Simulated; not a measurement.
# GaSi2NH8 at 8 levels of theory: results, times and hardware

GaSi2NH8 (SMILES [NH2][GaH][SiH2][SiH3]) has 12 atoms, and is taken here as neutral and with spin multiplicity 1. A run at the CCSD(T)/def2-TZVPP level (275 basis functions) took 4.5 min, on 4 threads of an Arm Neoverse V1.

Neighbour distances include: Ga–Si 2.40 Å, Ga–N 1.82 Å, Si–Si 2.34 Å, Ga–H 1.57 Å. Single points, computed with an electronic-structure code. Each run used 4 threads of an Arm Neoverse V1.

| Method | Basis | Energy (hartree) | Correlation energy (hartree) | HOMO–LUMO gap (eV) | Dipole (D) | Wall time | Notes |
| --- | --- | --- | --- | --- | --- | --- | --- |
| PBE-D4 | def2-TZVPP (275 functions) | −2562.79730 | – | 4.15 | 1.36 | 3.2 s | also forces |
| r²SCAN-D4 | def2-TZVPP (275 functions) | −2563.36516 | – | 4.57 | 1.28 | 6.5 s | also forces |
| PBE0-D4 | def2-TZVPP (275 functions) | −2562.90189 | – | 6.12 | – | 4.5 s |  |
| ωB97M-V | def2-TZVPP (275 functions) | −2563.26655 | – | 9.82 | 1.16 | 17 s | also forces |
| ωB97X-V | def2-TZVPP (275 functions) | −2563.17436 | – | 10.24 | – | 12 s |  |
| B2PLYP | def2-TZVPP (275 functions) | −2562.80026 | – | – | – | 8.0 s | 20 frozen orbitals |
| MP2 | def2-QZVPP (526 functions) | −2561.32859 | −0.98715 | – | – | 32 s | 20 frozen orbitals |
| CCSD(T) | def2-TZVPP (275 functions) | −2561.06669 | −0.78644 | – | – | 4.5 min | 20 frozen orbitals |

At the same numerical settings on the same kind of machine, r²SCAN-D4/def2-TZVPP took about 2.0 times as long as PBE-D4/def2-TZVPP, and ωB97M-V/def2-TZVPP about 5.1 times. No ratio to PBE-D4/def2-TZVPP is drawn for the other higher levels, since the runs differ in settings.

The CCSD(T)/def2-TZVPP run was launched with `dft run in.yaml --threads 4 --pin off --events-out ev --progress --plain --max-ram 10444MiB`.

Times are wall-clock times, each measured once on a shared host, where other jobs can slow it. The times of the program are those of a development build of December 2026. Unless noted, its times include a search for a lower state from other starts. The results hold for the settings shown, and need not be converged.
